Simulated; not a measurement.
# The cost of calculations on In32CAs31

The system is a supercell of composition In32CAs31 with a charge of +1 per cell. A run at the HSE06 level (64 atoms, 1×1×1 shifted k mesh) took 2.0 min, on one NVIDIA GB200 GPU and 8 threads of an Arm Neoverse V2. Every run below took under five minutes.

Cell: 64 atoms, edges of 12.175 Å, angles of 90°, 28.20 Å³ per atom. Single point with forces, populations and analysis of states, computed with an electronic-structure code. Settings: plane waves to 420 eV with PAW; a 1×1×1 shifted k mesh; spin-polarised; symmetry off. HSE06 took 2.0 min on one NVIDIA GB200 GPU and 8 threads of an Arm Neoverse V2. Result: largest force 0.033 eV/Å.

At one k point in this cell, the results of HSE06 may be off.

Starting cell: 64 atoms, edges of 12.175 Å, angles of 90°, 28.20 Å³ per atom. Its atoms' positions may differ from those above. Relaxation of the atoms, run with an electronic-structure code. Further output: populations. Settings: plane waves to 420 eV with PAW; a 1×1×1 shifted k mesh; no spin polarisation; symmetry off. PBEsol took 13 s on one NVIDIA GB300 GPU and 8 threads of an Arm Neoverse V2. Result: no gap.

The HSE06 run was launched with `dft run in.yaml --threads 8 --pin off --max-ram 118750MiB --runs-dir r --events-out ev --progress --plain --backend cuda --devices 0, --max-vram 170GiB`.

Times are wall-clock times, each measured once on a shared host, where other jobs can slow it. Other jobs may have used the GPU too. The program was a development build of December 2026, and later builds may differ in speed. With spin, its times can include a search for a lower state. The 1×1×1 mesh is coarse, and a denser one would cost more. The results hold for the settings shown, and need not be converged.
